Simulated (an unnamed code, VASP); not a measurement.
How long does HSE06 take for CdBrCl?

The system is a slab of composition CdBrCl. A run at the HSE06 level (3 atoms, 6×6×1 k mesh) took 4.7 min in the unnamed code, on 4 threads of an Arm Neoverse N1.

Cell: 3 atoms, edges of 3.784, 3.784 and 30.239 Å, angles of 90°, 90° and 120°. Single points with forces, stress and bands on a path, computed with the unnamed code. Settings: no spin polarisation. Hardware for each run: 4 threads of an Arm Neoverse N1.

Method  Basis        k mesh   Gap (eV)  Largest force (eV/Å)  Wall time  Notes
PBE     PAW, 420 eV  12×12×1  2.56      0.163                 15 s
r²SCAN  PAW, 500 eV  12×12×1  3.06      0.000                 26 s       also fields on a grid
HF      PAW, 420 eV  6×6×1    10.28     0.302                 5.0 min    also fields on a grid
HSE06   PAW, 420 eV  6×6×1    3.68      0.052                 4.7 min
PBE0    PAW, 420 eV  6×6×1    4.38      0.061                 5.2 min

No ratio to PBE is drawn for r²SCAN, HSE06 or PBE0, since the runs differ in settings.

The cell is the same as above. Single points with forces and stress, run with VASP 6.6.1. Settings: no spin polarisation. Each one ran with 1 MPI rank on an Intel Xeon.

Method  Basis                     k mesh   Gap (eV)  Largest force (eV/Å)  Notes
PBE     PAW (Br, Cd, Cl), 400 eV  12×12×1  2.56      0.202
r²SCAN  PAW (Br, Cd, Cl), 440 eV  12×12×1  3.06      0.041
HSE06   PAW (Br, Cd, Cl), 400 eV  6×6×1    3.68      0.017                 also fields on a grid

Another structure of this composition, at the start: 3 atoms, edges of 3.831, 3.831 and 30.239 Å, angles of 90°, 90° and 120°. Relaxations of the atoms and part of the cell, run with the unnamed code. Settings: a 12×12×1 k mesh; no spin polarisation. Each run used 4 threads of an Arm Neoverse N1.

Method  Basis        Gap (eV)  Wall time  Notes
LDA     PAW, 420 eV  2.46      35 s
r²SCAN  PAW, 500 eV  3.06      93 s       also fields on a grid

No ratio is drawn from the two times, since the runs differ in settings.

The HSE06 (unnamed code) run was launched with:
    dft run input.yaml --threads 4 --pin off --max-ram 5529MiB --backend cpu --events-out ev --progress --plain --runs-dir out

Times are wall-clock times, each measured once on a shared host, where other jobs can slow it. The unnamed code was a development build of December 2026, and later builds may differ in speed. Gaps lie between the cell's highest filled and lowest empty level on the k mesh. Results belong to these settings; their convergence is not shown here.
